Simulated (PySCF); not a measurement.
# The cost of calculations on C5H11As

C5H11As (SMILES C=CC[As](C)C) has 17 atoms, and is taken here as neutral and with spin multiplicity 1. An NMR calculation at the PBE0/pcSseg-1 level (181 basis functions) took 23 s in PySCF, on 1 thread of an Arm Neoverse V2. Every run below took under a minute.

Neighbour distances: C–As 1.97 to 2.00 Å, C–C 1.32 to 1.48 Å, C–H 1.08 to 1.09 Å. NMR calculations, computed with PySCF 2.14.0 (with in-house routines). Settings: pcSseg-1 (181 functions); density fitting. Hardware for each run: 1 thread of an Arm Neoverse V2.
- BP86 (also fields on a grid): 35 s; mean C shielding 113.7 ppm, mean H shielding 29.19 ppm, HOMO–LUMO gap 4.67 eV
- PBE0 (also field gradients): 23 s; mean C shielding 119.0 ppm, mean H shielding 29.23 ppm, HOMO–LUMO gap 6.68 eV

No cost ratio is given, since the runs differ in settings.

Times are wall-clock times, each measured once on a host shared with other jobs, which makes it rough. Results belong to these settings; their convergence is not shown here.
